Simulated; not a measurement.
# How long does CCSD(T) take for C2H10OSi?

C2H10OSi has 14 atoms, and is taken here as neutral and with spin multiplicity 1. A run at the CCSD(T)/def2-TZVPP level (275 basis functions) needed 24 s, on 8 threads of an Intel Xeon 6975P-C (Granite Rapids).

Neighbour distances include: Si–O 1.91 Å, Si–C 1.87 to 1.88 Å, Si–H 1.51 to 1.77 Å, O–H 0.97 to 1.10 Å. The geometry comes from a search for a transition state. Single points, computed with an electronic-structure code. Each one ran with 8 threads of an Intel Xeon 6975P-C (Granite Rapids).

| Method | Basis | Energy (hartree) | Correlation energy (hartree) | HOMO–LUMO gap (eV) | Wall time | Notes |
| --- | --- | --- | --- | --- | --- | --- |
| LDA | def2-TZVPP (275 functions) | −444.47830 | – | – | 0.55 s |  |
| PBE-D4 | def2-TZVPP (275 functions) | −446.63425 | – | – | 0.70 s |  |
| B97M-V | def2-TZVPP (275 functions) | −446.88481 | – | – | 2.1 s |  |
| r²SCAN-D4 | def2-TZVPP (275 functions) | −446.86565 | – | – | 1.3 s |  |
| HF | STO-3G (34 functions) | −439.94467 | – | – | 0.10 s |  |
| B3LYP-D4 | def2-TZVPP (275 functions) | −447.02527 | – | – | 0.90 s |  |
| PBE0-D4 | def2-TZVPP (275 functions) | −446.67866 | – | 7.61 | 1.1 s |  |
| ωB97M-V | def2-TZVPP (275 functions) | −446.86529 | – | – | 2.2 s |  |
| PBE-QIDH | def2-TZVPP (275 functions) | −446.56637 | – | – | 1.9 s | 8 frozen orbitals |
| MP2 | def2-QZVPP (541 functions) | −446.21259 | −0.83638 | – | 7.5 s | 8 frozen orbitals |
| RPA@PBE | def2-TZVPP (275 functions) | −446.63432 | −1.32614 | – | 2.0 s | 8 frozen orbitals |
| CCSD(T) | def2-TZVPP (275 functions) | −446.22055 | −0.86140 | – | 24 s | 8 frozen orbitals |

On like hardware and at like settings, PBE-QIDH/def2-TZVPP took about 0.88 times as long as B97M-V/def2-TZVPP, RPA@PBE/def2-TZVPP about as long and CCSD(T)/def2-TZVPP about 11 times. A ratio under one can come from fewer iterations or a quieter host. No ratio to B97M-V/def2-TZVPP is drawn for B3LYP-D4/def2-TZVPP or MP2/def2-QZVPP, because of different settings or a very short run.

The CCSD(T)/def2-TZVPP run was launched with `dft run in.yaml --threads 8 --pin off --events-out ev --progress --plain --max-ram 19148MiB`.

Times are wall-clock times, each measured once on a host shared with other jobs, which makes it rough. The program was a development build of December 2026, and later builds may differ in speed. Unless noted, its times include a search for a lower state from other starts. Results belong to these settings; their convergence is not shown here.
